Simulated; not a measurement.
The cost of calculations on C4H7NSSi

C4H7NSSi (SMILES NC1=C[SiH](S)C=C1) has 14 atoms, and is taken here as neutral and with spin multiplicity 1. A run at the CCSD(T)/def2-SVP level (141 basis functions) finished in 76 s, on 2 threads of an Intel Xeon at 2.5 GHz (Skylake/Cascade Lake).

Neighbour distances include: Si–S 2.17 Å, Si–C 1.85 to 1.89 Å, C–N 1.37 Å, C–C 1.35 to 1.50 Å. Single points, run with an electronic-structure code. Each run used 2 threads of an Intel Xeon at 2.5 GHz (Skylake/Cascade Lake).

Method   Basis                       Energy (hartree)  Correlation energy (hartree)  Wall time  Notes
MP2      def2-TZVPP (337 functions)  −897.70606        −1.13312                      49 s       15 frozen orbitals
CCSD(T)  def2-SVP (141 functions)    −897.10645        −1.01099                      76 s       15 frozen orbitals

No ratio is drawn from the two times, since the runs differ in settings.

Another geometry was used too. Neighbour distances include: Si–S 2.16 Å, Si–C 1.86 to 1.89 Å, C–N 1.37 Å, C–C 1.33 to 1.47 Å. Single point, run with an electronic-structure code. Settings: def2-SVP (141 functions); no search from other starts. r²SCAN-D4 took 9.7 s on 2 threads of an Intel Xeon at 2.5 GHz (Skylake/Cascade Lake). Result: energy −898.53665 hartree, HOMO–LUMO gap 2.92 eV.

The CCSD(T)/def2-SVP run was launched with:
    dft run input.yaml --threads 2 --pin off --max-ram 5220MiB --events-out events.jsonl --progress --plain --runs-dir runs

Each time is the wall time of a single run on a host shared with other jobs, which makes it rough. The program was a development build of December 2026, and later builds may differ in speed. Unless noted, its times include a search for a lower state from other starts. The results hold for the settings shown, and need not be converged.
